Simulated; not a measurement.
# CH3OSbSi: results and run times by method

CH3OSbSi (SMILES [CH2]=[Sb][SiH]=O) has 7 atoms, and is taken here as neutral and with spin multiplicity 1. A run at the r²SCAN-D4/def2-SVP level (87 basis functions) took 2.9 s, on 1 thread of an Arm Neoverse V1. Every run below took under ten seconds.

Neighbour distances include: Si–Sb 2.55 Å, C–Sb 1.98 Å, Si–O 1.51 Å, Si–H 1.47 Å. Single points, run with an electronic-structure code. Hardware for each run: 1 thread of an Arm Neoverse V1.

| Method | Basis | Energy (hartree) | Wall time | Notes |
| --- | --- | --- | --- | --- |
| r²SCAN-D4 | def2-SVP (87 functions) | −644.64921 | 2.9 s | no search from other starts; core potential |
| HF | STO-3G (49 functions) | −6649.82735 | 0.68 s |  |

No cost ratio is given, since the runs differ in settings.

The r²SCAN-D4/def2-SVP run was launched with `dft run input.yaml --threads 1 --pin off --max-ram 2610MiB --events-out events.jsonl --progress --plain --runs-dir runs`.

Each time is the wall time of a single run on a shared host, where other jobs can slow it. The times of the program are those of a development build of December 2026. Unless noted, its times include a search for a lower state from other starts. The results hold for the settings shown, and need not be converged.
